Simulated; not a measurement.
# Timings for C2Cl2N2O2Si: r²SCAN and ωB97

C2Cl2N2O2Si has 9 atoms, and is taken here with a charge of +1 and with spin multiplicity 2. A run at the ωB97/cc-pCVTZ level (435 basis functions) needed 2.6 min, on 4 threads of an Arm Neoverse V2. Every run below took under five minutes.

Neighbour distances: Si–Cl 2.03 Å, Si–N 1.68 Å, C–O 1.16 Å, C–N 1.20 Å. Single points, computed with an electronic-structure code. Settings: cc-pCVTZ (435 functions); unrestricted. Hardware for each run: 4 threads of an Arm Neoverse V2.

| Method | Energy (hartree) | Wall time | Notes |
| --- | --- | --- | --- |
| r²SCAN-D4 | −1549.13368 | 13 s | no search from other starts; density fitting; scalar-relativistic |
| ωB97 | −1545.96324 | 2.6 min |  |

No cost ratio is given, since the runs differ in settings.

The ωB97 run was launched with `dft run in.yaml --threads 4 --pin off --events-out ev --progress --plain --max-ram 11315MiB`.

Times are wall-clock times, each measured once on a shared host, where other jobs can slow it. The program was a development build of December 2026, and later builds may differ in speed. Unless noted, its times include a search for a lower state from other starts. Results belong to these settings; their convergence is not shown here.
